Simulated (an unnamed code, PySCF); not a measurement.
What CCSD(T) cost for CBr3Cl

CBr3Cl (SMILES ClC(Br)(Br)Br) has 5 atoms, and is taken here as neutral and with spin multiplicity 1. A run at the CCSD(T)/def2-TZVPP level (217 basis functions) finished in 6.5 s in the unnamed code, on one NVIDIA H100 GPU and 2 threads of an AMD EPYC 7R13 (Zen 3).

Neighbour distances: C–Br 1.94 Å, C–Cl 1.75 Å. Single points, run with the unnamed code.

Method     Basis                       Energy (hartree)  Correlation energy (hartree)  HOMO–LUMO gap (eV)  Dipole (D)  Wall time  Hardware                                            Notes
BLYP-D4    def2-TZVPP (217 functions)  −8220.85302       –                             3.60                –           3.0 s      2 threads, AMD EPYC 7R13 (Zen 3)
revPBE-D4  def2-TZVPP (217 functions)  −8220.04122       –                             3.68                –           3.6 s      2 threads, AMD EPYC 7R13 (Zen 3)
B97M-V     def2-TZVPP (217 functions)  −8219.26464       –                             4.27                –           13 s       2 threads, AMD EPYC 7R13 (Zen 3)
r²SCAN-D4  def2-TZVPP (217 functions)  −8220.67908       –                             4.02                0.03        9.0 s      2 threads, AMD EPYC 7R13 (Zen 3)                    also forces
HSE06-D4   def2-TZVPP (217 functions)  −8219.69705       –                             5.11                –           7.5 s      2 threads, AMD EPYC 7R13 (Zen 3)
PBE0-D4    def2-TZVPP (217 functions)  −8219.69319       –                             5.90                –           7.0 s      2 threads, AMD EPYC 7R13 (Zen 3)
ωB97X-V    def2-TZVPP (217 functions)  −8219.98636       –                             10.52               –           14 s       2 threads, AMD EPYC 7R13 (Zen 3)
PBE-QIDH   def2-TZVPP (217 functions)  −8218.66868       –                             –                   –           11 s       2 threads, AMD EPYC 7R13 (Zen 3)                    33 frozen orbitals
MP2        def2-QZVPP (394 functions)  −8216.93270       −2.17935                      –                   –           5.5 s      1 × NVIDIA H100 + 2 threads, AMD EPYC 7R13 (Zen 3)  33 frozen orbitals
RPA@PBE    def2-TZVPP (217 functions)  −8216.29618       −1.77833                      –                   –           7.0 s      2 threads, AMD EPYC 7R13 (Zen 3)                    33 frozen orbitals
CCSD(T)    def2-TZVPP (217 functions)  −8215.85266       −1.26176                      –                   –           6.5 s      1 × NVIDIA H100 + 2 threads, AMD EPYC 7R13 (Zen 3)  33 frozen orbitals

On like hardware and at like settings, PBE0-D4/def2-TZVPP took about 2.3 times as long as BLYP-D4/def2-TZVPP, PBE-QIDH/def2-TZVPP about 3.7 times and RPA@PBE/def2-TZVPP about 2.3 times. No ratio to BLYP-D4/def2-TZVPP is drawn for r²SCAN-D4/def2-TZVPP, MP2/def2-QZVPP or CCSD(T)/def2-TZVPP, since the runs differ in hardware or settings.

Another geometry was used too. Neighbour distances: C–Br 1.96 Å, C–Cl 1.77 Å. Single points, computed with PySCF 2.14.0. Settings: density fitting. Each run used 2 threads of an Arm Neoverse N1.

Method     Basis                       Energy (hartree)  Correlation energy (hartree)  HOMO–LUMO gap (eV)  Dipole (D)  Notes
PBE-D4     def2-TZVPP (217 functions)  −8219.39783       –                             3.50                0.03
r²SCAN-D4  def2-TZVPP (217 functions)  −8220.67902       –                             3.85                0.03
PBE0-D4    def2-TZVPP (217 functions)  −8219.69257       –                             5.73                0.01
B2PLYP     def2-TZVPP (217 functions)  −8219.46079       –                             –                   –           33 frozen orbitals
MP2        cc-pVTZ (193 functions)     −8215.77780       −1.04162                      –                   –           33 frozen orbitals

The CCSD(T)/def2-TZVPP run was launched with:
    dft run in.yaml --threads 2 --pin off --events-out ev --progress --plain --max-ram 22528MiB --backend cuda --devices 0, --max-vram 18GiB

Times are wall-clock times, each measured once on a host shared with other jobs, which makes it rough. Other jobs may have used the GPU too. The unnamed code was a development build of December 2026, and later builds may differ in speed. Unless noted, its times include a search for a lower state from other starts. Results belong to these settings; their convergence is not shown here.
